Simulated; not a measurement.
# Timings for ZrHCl: PBE, CCSD(T) and more

ZrHCl has 3 atoms, and is taken here as neutral and with spin multiplicity 3, which need not be its ground state. A run at the CCSD(T)/def2-QZVPP level (181 basis functions) needed 34 s, on one NVIDIA H100 GPU and 2 threads of an AMD EPYC 7R13 (Zen 3). Every run below took under a minute.

Neighbour distances: Zr–Cl 2.38 Å, Zr–H 1.93 Å. Single points, computed with an electronic-structure code. Settings: unrestricted; core potential.

| Method | Basis | Energy (hartree) | Correlation energy (hartree) | Dipole (D) | Wall time | Hardware | Notes |
| --- | --- | --- | --- | --- | --- | --- | --- |
| PBE | def2-SVP (54 functions) | −507.47406 | – | – | 10 s | 1 thread, Arm Neoverse V2 |  |
| B97M-V | def2-SVP (54 functions) | −507.55950 | – | – | 43 s | 1 thread, Arm Neoverse V2 |  |
| r²SCAN | def2-SVP (54 functions) | −507.65502 | – | 0.07 | 35 s | 1 thread, Arm Neoverse V2 | also forces |
| HF | def2-SVP (54 functions) | −506.48043 | – | – | 1.9 s | 1 thread, Arm Neoverse V2 |  |
| B3LYP | def2-SVP (54 functions) | −507.69520 | – | – | 9.5 s | 1 thread, Arm Neoverse V2 |  |
| PBE0 | def2-SVP (54 functions) | −507.49646 | – | 0.05 | 11 s | 1 thread, Arm Neoverse V2 | also forces |
| ωB97M-V | def2-SVP (54 functions) | −507.54989 | – | 0.09 | 41 s | 1 thread, Arm Neoverse V2 | also forces |
| B2PLYP | def2-SVP (54 functions) | −507.35164 | – | – | 11 s | 1 thread, Arm Neoverse V2 | 9 frozen orbitals |
| MP2 | def2-SVP (54 functions) | −506.66400 | −0.18357 | – | 4.2 s | 1 thread, Arm Neoverse V2 | 9 frozen orbitals; also forces |
| RPA@PBE | def2-SVP (54 functions) | −506.80368 | −0.35059 | – | 19 s | 1 thread, Arm Neoverse V2 | 9 frozen orbitals |
| CCSD(T) | def2-SVP (54 functions) | −506.69151 | −0.21108 | – | 12 s | 1 thread, Arm Neoverse V2 | 9 frozen orbitals; also forces |
| CCSD(T) | def2-QZVPP (181 functions) | −506.98586 | −0.31894 | – | 34 s | 1 × NVIDIA H100 + 2 threads, AMD EPYC 7R13 (Zen 3) | 9 frozen orbitals |
| CCSDT(Q) | def2-SVP (54 functions) | −506.69260 | −0.21217 | – | 59 s | 1 thread, Arm Neoverse V2 | 9 frozen orbitals |

No ratio to PBE/def2-SVP is drawn for the higher levels, because of different hardware or settings or searches for a lower state. CCSDT(Q)/def2-SVP lies 1.09 millihartree below CCSD(T)/def2-SVP.

The CCSD(T)/def2-QZVPP run was launched with `dft run in.yaml --threads 2 --pin off --events-out ev --progress --plain --max-ram 24576MiB --backend cuda --devices 0, --max-vram 18GiB`.

Each time is the wall time of a single run on a shared host, where other jobs can slow it. Other jobs may have used the GPU too. The times of the program are those of a development build of December 2026. Unless noted, its times include a search for a lower state from other starts. Results belong to these settings; their convergence is not shown here.
